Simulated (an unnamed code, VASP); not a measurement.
# Mg5CdO6 at 3 levels of theory: results, times and hardware

The system is a crystal of composition Mg5CdO6. A run at the HSE06 level (12 atoms, 4×4×1 k mesh) finished in VASP, with 8 MPI ranks on an AMD EPYC 9R45 (Zen 5).

Cell: 12 atoms, space group P4/mmm, edges of 3.097, 3.097 and 13.121 Å, angles of 90°, 10.48 Å³ per atom. Single points with forces and stress, computed with the unnamed code. Settings: no spin polarisation. Each run used 4 threads of an Intel Xeon Platinum 8259CL (Cascade Lake).

| Method | Basis | k mesh | Gap (eV) | Pressure (GPa) | Largest force (eV/Å) | Wall time | Notes |
| --- | --- | --- | --- | --- | --- | --- | --- |
| PBE | PAW, 420 eV | 6×6×2 | 1.41 | 0.0 | 0.005 | 2.6 s |  |
| r²SCAN | PAW, 500 eV | 10×10×2 | 2.00 | −5.1 | 0.065 | 35 s | also bands on a path, DOS, populations and fields on a grid |

No ratio is drawn from the two times, since the runs differ in settings.

Another cell: 12 atoms, space group P4/mmm, edges of 3.067, 3.067 and 12.957 Å, angles of 90°, 10.15 Å³ per atom. Single point with forces, stress and fields on a grid, run with VASP 6.6.1. Settings: plane waves to 520 eV with PAW (Cd, Mg, O); a 4×4×1 k mesh; no spin polarisation; HSE06 (PRECFOCK = Fast) with 8 MPI ranks on an AMD EPYC 9R45 (Zen 5). Result: gap 3.03 eV, pressure −0.6 GPa, largest force 0.131 eV/Å.

HSE06 includes a first step with PBE.

Each step of the HSE06 run was launched with `mpirun -np 8 vasp_std > vasp.out`.

Times are wall-clock times, each measured once on a host shared with other jobs, which makes it rough. The times of the unnamed code are those of a development build of December 2026. Gaps are read on the k mesh, which can miss the band edges. Results belong to these settings; their convergence is not shown here.
